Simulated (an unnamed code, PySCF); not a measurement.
# The cost of calculations on C3H7ClSi

C3H7ClSi (SMILES C[Si]1(Cl)CC1) has 12 atoms, and is taken here as neutral and with spin multiplicity 1. A run at the CCSD(T)/def2-TZVPP level (275 basis functions) took 2.6 min in the unnamed code, on 4 threads of an Arm Neoverse V2.

Neighbour distances: Si–Cl 2.05 Å, Si–C 1.83 to 1.85 Å, C–C 1.57 Å, C–H 1.09 Å. Single points, computed with the unnamed code. Each one ran with 4 threads of an Arm Neoverse V2.

| Method | Basis | Energy (hartree) | Correlation energy (hartree) | HOMO–LUMO gap (eV) | Dipole (D) | Wall time | Notes |
| --- | --- | --- | --- | --- | --- | --- | --- |
| PBE-D4 | def2-TZVPP (275 functions) | −867.82928 | – | 5.48 | 1.71 | 2.4 s | also forces |
| r²SCAN-D4 | def2-TZVPP (275 functions) | −868.19905 | – | 6.14 | 1.77 | 4.5 s | also forces |
| PBE0-D4 | def2-TZVPP (275 functions) | −867.91552 | – | 7.60 | – | 3.0 s |  |
| ωB97M-V | def2-TZVPP (275 functions) | −868.21641 | – | 11.39 | 1.73 | 11 s | also forces |
| ωB97X-V | def2-TZVPP (275 functions) | −868.17931 | – | 11.93 | – | 7.5 s |  |
| B2PLYP | def2-TZVPP (275 functions) | −867.95835 | – | – | – | 5.5 s | 13 frozen orbitals |
| MP2 | def2-QZVPP (521 functions) | −867.11980 | −0.88661 | – | – | 21 s | 13 frozen orbitals |
| CCSD(T) | def2-TZVPP (275 functions) | −867.12410 | −0.91809 | – | – | 2.6 min | 13 frozen orbitals |

With matching settings and hardware, r²SCAN-D4/def2-TZVPP took about 1.9 times as long as PBE-D4/def2-TZVPP, and ωB97M-V/def2-TZVPP about 4.6 times. No ratio to PBE-D4/def2-TZVPP is drawn for the other higher levels, since the runs differ in settings.

Another geometry was used too. Neighbour distances: Si–Cl 2.07 Å, Si–C 1.84 to 1.86 Å, C–C 1.56 Å, C–H 1.10 Å. NMR calculations, run with PySCF 2.14.0 (with in-house routines). Settings: pcSseg-2 (292 functions); density fitting. Each one ran with 1 thread of an Arm Neoverse V1.

| Method | Mean C shielding (ppm) | Mean H shielding (ppm) | HOMO–LUMO gap (eV) |
| --- | --- | --- | --- |
| PBE | 177.6 | 30.39 | 5.14 |
| B3LYP | 178.5 | 30.65 | 6.62 |

The CCSD(T)/def2-TZVPP run was launched with `dft run in.yaml --threads 4 --pin off --events-out ev --progress --plain --max-ram 10444MiB`.

Each time is the wall time of a single run on a shared host, where other jobs can slow it. The times of the unnamed code are those of a development build of December 2026. Unless noted, its times include a search for a lower state from other starts. The results hold for the settings shown, and need not be converged.
